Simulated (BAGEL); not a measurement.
CH3F2OSi at 3 levels of theory: results, times and hardware

CH3F2OSi has 8 atoms, and is taken here with a charge of +1 and with spin multiplicity 1. A run at the B3LYP/def2-SVP level (89 basis functions) took 7.8 s in BAGEL, on 1 thread of an Arm Neoverse V2.

Neighbour distances include: Si–O 1.67 Å, C–F 1.36 Å, C–O 1.32 Å, Si–H 1.45 Å. Single points, run with BAGEL 1.2.2. Settings: def2-SVP (89 functions); density fitting with qzvpp-jkfit. Each run used 1 thread of an Arm Neoverse V2.

Method  Energy (hartree)  HOMO–LUMO gap (eV)  Wall time
HF      −601.62391        12.00               1.3 s
B3LYP   −603.64467        3.51                7.8 s
PBE0    −603.19013        4.07                9.0 s

No ratio to HF is drawn for B3LYP or PBE0, because of a very short run.

The B3LYP run was launched with:
    BAGEL_NUM_THREADS=1 BAGEL input.json > input.out

Each time is the wall time of a single run on a shared host, where other jobs can slow it. The results hold for the settings shown, and need not be converged.
